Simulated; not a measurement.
Ga3 at 9 levels of theory: results, times and hardware

Ga3 has 3 atoms, and is taken here as neutral and with spin multiplicity 2. A run at the RPA@PBE/cc-pVTZ level (129 basis functions) needed 65 s, on one NVIDIA H100 GPU and 2 threads of an AMD EPYC 7R13 (Zen 3). Every run below took under five minutes.

Neighbour distances: Ga–Ga 2.57 Å. Single points, computed with an electronic-structure code. Settings: cc-pVTZ (129 functions); unrestricted.

Method   Energy (hartree)  Correlation energy (hartree)  Dipole (D)  Wall time  Hardware                                            Notes
PBE      −5773.77661       –                             –           13 s       1 × NVIDIA H100 + 2 threads, AMD EPYC 7R13 (Zen 3)
revPBE   −5774.23037       –                             –           15 s       1 × NVIDIA H100 + 2 threads, AMD EPYC 7R13 (Zen 3)
r²SCAN   −5774.60654       –                             0.53        26 s       1 × NVIDIA H100 + 2 threads, AMD EPYC 7R13 (Zen 3)  also forces
HF       −5769.83993       –                             –           2.1 min    1 thread, AMD EPYC 7R13 (Zen 3)
B3LYP    −5774.79658       –                             –           22 s       1 × NVIDIA H100 + 2 threads, AMD EPYC 7R13 (Zen 3)
PBE0     −5773.88493       –                             0.62        16 s       1 × NVIDIA H100 + 2 threads, AMD EPYC 7R13 (Zen 3)  also forces
ωB97M-V  −5774.32842       –                             0.80        34 s       1 × NVIDIA H100 + 2 threads, AMD EPYC 7R13 (Zen 3)  also forces
B2PLYP   −5773.39984       –                             –           17 s       1 × NVIDIA H100 + 2 threads, AMD EPYC 7R13 (Zen 3)  42 frozen orbitals
RPA@PBE  −5770.10531       −0.33649                      –           65 s       1 × NVIDIA H100 + 2 threads, AMD EPYC 7R13 (Zen 3)  42 frozen orbitals

No ratio to PBE is drawn for the higher levels, because of different settings or searches for a lower state. ⟨S²⟩ of the unrestricted determinant reaches 1.82, against 0.75 for a pure spin state.

The RPA@PBE run was launched with:
    dft run in.yaml --threads 2 --pin off --events-out ev --progress --plain --max-ram 24576MiB --backend cuda --devices 0, --max-vram 18GiB

Times are wall-clock times, each measured once on a host shared with other jobs, which makes it rough. Other jobs may have used the GPU too. The times of the program are those of a development build of December 2026. Unless noted, its times include a search for a lower state from other starts. The results hold for the settings shown, and need not be converged.
